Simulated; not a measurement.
What r²SCAN and PBE0 cost for GaSi2H6O2F

GaSi2H6O2F (SMILES F[SiH](O[SiH3])[O][GaH2]) has 12 atoms, and is taken here as neutral and with spin multiplicity 3, which need not be its ground state. A run at the PBE0/def2-SVPD level (203 basis functions) finished in 16 s, on 2 threads of an Intel Xeon 6975P-C (Granite Rapids). Every run below took under a minute.

Neighbour distances include: Ga–O 1.82 Å, Si–F 1.62 Å, Si–O 1.62 to 1.67 Å, Ga–H 1.56 Å. Single point, computed with an electronic-structure code. Settings: def2-SVPD (203 functions); unrestricted. PBE0 took 16 s on 2 threads of an Intel Xeon 6975P-C (Granite Rapids). Result: energy −2756.37930 hartree.

Another geometry was used too. Neighbour distances include: Ga–O 1.76 Å, Si–F 1.60 Å, Si–O 1.60 to 1.62 Å, Ga–H 1.55 Å. Single point, computed with an electronic-structure code. Settings: def2-SVP (140 functions); unrestricted; no search from other starts. r²SCAN-D4 took 3.9 s on 2 threads of an Intel Xeon 6975P-C (Granite Rapids). Result: energy −2756.95762 hartree.

The PBE0/def2-SVPD run was launched with:
    dft run input.yaml --threads 2 --pin off --max-ram 6090MiB --events-out events.jsonl --progress --plain --runs-dir runs

Each time is the wall time of a single run on a shared host, where other jobs can slow it. The times of the program are those of a development build of December 2026. Unless noted, its times include a search for a lower state from other starts. The results hold for the settings shown, and need not be converged.
